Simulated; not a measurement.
# How long does PBE0 take for C4H8S?

C4H8S has 13 atoms, and is taken here with a charge of −1 and with spin multiplicity 2. A run at the PBE0/def2-SVPD level (171 basis functions) took 8.7 s, on 2 threads of an Intel Xeon at 2.7 GHz. Every run below took under a minute.

Neighbour distances: C–S 1.83 Å, C–C 1.52 Å, C–H 1.10 Å. Single point, computed with an electronic-structure code. Settings: def2-SVPD (171 functions); unrestricted; no search from other starts. PBE0 took 8.7 s on 2 threads of an Intel Xeon at 2.7 GHz. Result: energy −554.81904 hartree.

Another geometry was used too. Neighbour distances: C–S 1.82 Å, C–C 1.52 Å, C–H 1.09 Å. Single point with forces, run with an electronic-structure code. Settings: 6-31++G** (142 functions); unrestricted. revPBE took 35 s on 4 threads of an Arm Neoverse V2. Result: energy −555.28917 hartree.

The PBE0/def2-SVPD run was launched with `dft run input.yaml --threads 2 --pin off --max-ram 4350MiB --events-out events.jsonl --progress --plain --runs-dir runs`.

Times are wall-clock times, each measured once on a shared host, where other jobs can slow it. The program was a development build of December 2026, and later builds may differ in speed. Unless noted, its times include a search for a lower state from other starts. Results belong to these settings; their convergence is not shown here.
